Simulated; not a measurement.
# The cost of calculations on C2H6OSSi

C2H6OSSi (SMILES CC1(O)[SiH2]S1) has 11 atoms, and is taken here as neutral and with spin multiplicity 1. A run at the CCSD(T)/def2-TZVPP level (261 basis functions) finished in 2.2 min, on 4 threads of an Arm Neoverse V2. Every run below took under five minutes.

Neighbour distances include: Si–S 2.09 Å, C–S 1.91 Å, Si–C 1.86 Å, C–O 1.39 Å. Single points, computed with an electronic-structure code. Each run used 4 threads of an Arm Neoverse V2.

| Method | Basis | Energy (hartree) | Correlation energy (hartree) | HOMO–LUMO gap (eV) | Dipole (D) | Wall time | Notes |
| --- | --- | --- | --- | --- | --- | --- | --- |
| LDA | def2-TZVPP (261 functions) | −839.00395 | – | 4.29 | – | 1.2 s |  |
| BLYP-D4 | def2-TZVPP (261 functions) | −842.76791 | – | 4.35 | – | 1.9 s |  |
| B97M-V | def2-TZVPP (261 functions) | −842.61570 | – | 4.90 | – | 8.0 s |  |
| r²SCAN-D4 | def2-TZVPP (261 functions) | −842.67553 | – | 4.89 | 1.68 | 4.4 s | also forces |
| HF | cc-pVTZ (242 functions) | −840.62381 | – | – | 2.27 | 2.7 s | also forces |
| HSE06-D4 | def2-TZVPP (261 functions) | −842.35955 | – | 5.63 | – | 3.1 s |  |
| PBE0-D4 | def2-TZVPP (261 functions) | −842.38207 | – | 6.40 | – | 2.7 s |  |
| r²SCANh-D4 | def2-TZVPP (261 functions) | −842.66357 | – | 5.62 | – | 4.8 s |  |
| PBE-QIDH | def2-TZVPP (261 functions) | −842.17972 | – | – | – | 5.5 s | 13 frozen orbitals |
| MP2 | def2-QZVPP (491 functions) | −841.59465 | −0.94487 | – | – | 20 s | 13 frozen orbitals |
| RPA@PBE | def2-TZVPP (261 functions) | −842.00677 | −1.44828 | – | – | 4.6 s | 13 frozen orbitals |
| CCSD(T) | def2-TZVPP (261 functions) | −841.58553 | −0.96297 | – | – | 2.2 min | 13 frozen orbitals |

At the same numerical settings on the same kind of machine, PBE-QIDH/def2-TZVPP took about 4.6 times as long as LDA/def2-TZVPP, RPA@PBE/def2-TZVPP about 3.8 times and CCSD(T)/def2-TZVPP about 110 times. No ratio to LDA/def2-TZVPP is drawn for r²SCAN-D4/def2-TZVPP or MP2/def2-QZVPP, since the runs differ in settings.

The CCSD(T)/def2-TZVPP run was launched with `dft run in.yaml --threads 4 --pin off --events-out ev --progress --plain --max-ram 10444MiB`.

Each time is the wall time of a single run on a host shared with other jobs, which makes it rough. The program was a development build of December 2026, and later builds may differ in speed. Unless noted, its times include a search for a lower state from other starts. The results hold for the settings shown, and need not be converged.
